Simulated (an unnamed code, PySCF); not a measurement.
# The cost of calculations on C3H10BPSi

C3H10BPSi (SMILES [SiH3]PBC1CC1) has 16 atoms, and is taken here as neutral and with spin multiplicity 1. A run at the CCSD(T)/def2-SVP level (142 basis functions) took 14 s in the unnamed code, on 4 threads of an Arm Neoverse V2.

Neighbour distances include: Si–P 2.26 Å, B–P 1.90 Å, C–C 1.48 to 1.55 Å, B–C 1.54 Å. Single points, computed with the unnamed code. Each one ran with 4 threads of an Arm Neoverse V2.
- MP2 (def2-TZVPP, 348 functions; 14 frozen orbitals): 6.6 s; energy −774.71153 hartree, correlation energy −0.88987 hartree
- CCSD(T) (def2-SVP, 142 functions; 14 frozen orbitals): 14 s; energy −774.28269 hartree, correlation energy −0.83269 hartree

No ratio is drawn from the two times, since the runs differ in settings.

Another geometry was used too. Neighbour distances include: Si–P 2.22 Å, B–P 1.85 Å, C–C 1.48 to 1.52 Å, B–C 1.54 Å. TDDFT calculation with polarisability, run with PySCF 2.14.0 (with in-house routines). Settings: def2-SVPD (208 functions); density fitting; PBE0 (6 singlets and 2 triplets). Result: lowest singlet excitation 4.71 eV, HOMO–LUMO gap 5.78 eV.

Another geometry was used too. Neighbour distances include: Si–P 2.22 Å, B–P 1.86 Å, C–C 1.48 to 1.52 Å, B–C 1.55 Å. Single point, run with the unnamed code. Settings: def2-SVP (142 functions); no search from other starts. r²SCAN-D4 took 1.6 s on 4 threads of an Arm Neoverse V2. Result: energy −775.55151 hartree.

The CCSD(T)/def2-SVP run was launched with `dft run input.yaml --threads 4 --pin off --max-ram 7830MiB --events-out events.jsonl --progress --plain --runs-dir runs`.

Times are wall-clock times, each measured once on a host shared with other jobs, which makes it rough. The times of the unnamed code are those of a development build of December 2026. Unless noted, its times include a search for a lower state from other starts. The results hold for the settings shown, and need not be converged.
